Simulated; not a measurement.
Timings for C5H5Cl2OTa: PBE, CCSD(T) and more

C5H5Cl2OTa has 14 atoms, and is taken here as neutral and with spin multiplicity 1. A run at the CCSD(T)/def2-SVP level (177 basis functions) took 2.6 min, on 4 threads of an Arm Neoverse V1, building on an earlier run. Every run below took under five minutes.

Neighbour distances include: Ta–Cl 2.34 Å, Ta–O 1.74 Å, Ta–C 2.41 to 2.62 Å, C–C 1.42 to 1.43 Å. Single points, run with an electronic-structure code. Settings: no search from other starts; core potential; started from an earlier run. Hardware for each run: 4 threads of an Arm Neoverse V1.

Method     Basis                      Energy (hartree)  Correlation energy (hartree)  HOMO–LUMO gap (eV)  Wall time  Notes
PBE-D4     def2-TZVP (330 functions)  −1245.90206       –                             3.49                7.0 s
r²SCAN-D4  def2-TZVP (330 functions)  −1246.38633       –                             3.84                15 s
PBE0-D4    def2-TZVP (330 functions)  −1245.93766       –                             5.43                14 s
ωB97X-V    def2-TZVP (330 functions)  −1246.30100       –                             9.70                27 s
PBE-QIDH   def2-TZVP (330 functions)  −1245.61213       –                             –                   22 s       16 frozen orbitals
MP2        def2-TZVP (330 functions)  −1244.63015       −1.79590                      –                   15 s       16 frozen orbitals
RPA@PBE    def2-TZVP (330 functions)  −1245.42945       −2.70755                      –                   24 s       16 frozen orbitals
CCSD(T)    def2-SVP (177 functions)   −1243.71487       −1.52039                      –                   2.6 min    16 frozen orbitals

No ratio to PBE-D4/def2-TZVP is drawn for the higher levels, because of different settings or a start from an earlier run.

The CCSD(T)/def2-SVP run was launched with:
    dft run in.yaml --threads 4 --pin off --events-out ev --progress --plain --max-ram 4787MiB

Each time is the wall time of a single run on a shared host, where other jobs can slow it. The times of the program are those of a development build of December 2026. The results hold for the settings shown, and need not be converged.
